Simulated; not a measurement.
# What PBE and CCSD(T) cost for TiSiNH4F3

TiSiNH4F3 has 10 atoms, and is taken here as neutral and with spin multiplicity 3, which need not be its ground state. A run at the CCSD(T)/def2-SVP level (125 basis functions) took 87 s, on 4 threads of an Arm Neoverse V2, building on an earlier run. Every run below took under five minutes.

Neighbour distances include: Ti–Si 3.35 Å, Ti–F 1.77 to 1.86 Å, Ti–N 2.16 Å, Si–N 1.81 Å. Single points, run with an electronic-structure code. Settings: unrestricted; no search from other starts. Hardware for each run: 4 threads of an Arm Neoverse V2.

| Method | Basis | Energy (hartree) | Correlation energy (hartree) | Wall time | Notes |
| --- | --- | --- | --- | --- | --- |
| PBE-D4 | def2-TZVP (230 functions) | −1495.27747 | – | 4.9 s | started from an earlier run |
| B97M-V | def2-TZVP (230 functions) | −1495.58507 | – | 22 s | started from an earlier run |
| r²SCAN-D4 | def2-TZVP (230 functions) | −1495.79284 | – | 11 s | started from an earlier run |
| HF | STO-3G (51 functions) | −1475.80987 | – | 0.35 s |  |
| PBE0-D4 | def2-TZVP (230 functions) | −1495.32008 | – | 19 s | started from an earlier run |
| PBE-QIDH | def2-TZVP (230 functions) | −1495.04931 | – | 14 s | 14 frozen orbitals; started from an earlier run |
| MP2 | def2-TZVP (230 functions) | −1494.20549 | −1.36238 | 7.5 s | 14 frozen orbitals; started from an earlier run |
| CCSD(T) | def2-SVP (125 functions) | −1493.29675 | −1.11520 | 87 s | 14 frozen orbitals; started from an earlier run |

No ratio to PBE-D4/def2-TZVP is drawn for the higher levels, because of different settings or a start from an earlier run.

The CCSD(T)/def2-SVP run was launched with `dft run in.yaml --threads 4 --pin off --events-out ev --progress --plain --max-ram 4787MiB`.

Times are wall-clock times, each measured once on a shared host, where other jobs can slow it. The times of the program are those of a development build of December 2026. The results hold for the settings shown, and need not be converged.
